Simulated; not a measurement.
# What PBE and RPA@PBE cost for Fe3

Fe3 has 3 atoms, and is taken here with a charge of −1 and with spin multiplicity 10, which need not be its ground state. A run at the RPA@PBE/def2-TZVPD level (144 basis functions) needed 17 s, on 4 threads of an Arm Neoverse V2, building on an earlier run. Every run below took under five minutes.

Neighbour distances: Fe–Fe 2.40 to 2.69 Å. Single points, run with an electronic-structure code. Settings: def2-TZVPD (144 functions); unrestricted; no search from other starts; started from an earlier run. Each one ran with 4 threads of an Arm Neoverse V2.

| Method | Energy (hartree) | Correlation energy (hartree) | Wall time | Notes |
| --- | --- | --- | --- | --- |
| PBE-D4 | −3790.45777 | – | 13 s |  |
| revPBE-D4 | −3790.86613 | – | 14 s |  |
| r²SCAN-D4 | −3791.06784 | – | 65 s |  |
| HF | −3787.20465 | – | 17 s |  |
| BHLYP-D4 | −3790.95365 | – | 42 s |  |
| r²SCAN0-D4 | −3790.92284 | – | 95 s |  |
| ωB97M-V | −3790.85142 | – | 2.8 min |  |
| MP2 | −3788.46098 | −1.25633 | 32 s | 15 frozen orbitals |
| RPA@PBE | −3789.07247 | −2.51042 | 17 s | 15 frozen orbitals |

No ratio to PBE-D4 is drawn for the higher levels, because of a start from an earlier run. The highest filled level lies above zero in at least one run, where the extra charge is then held only by the finite basis. ⟨S²⟩ of the unrestricted determinant reaches 27.83, against 24.75 for a pure spin state.

The RPA@PBE run was launched with `dft run in.yaml --threads 4 --pin off --events-out ev --progress --plain --max-ram 3916MiB`.

Times are wall-clock times, each measured once on a host shared with other jobs, which makes it rough. The program was a development build of December 2026, and later builds may differ in speed. The results hold for the settings shown, and need not be converged.
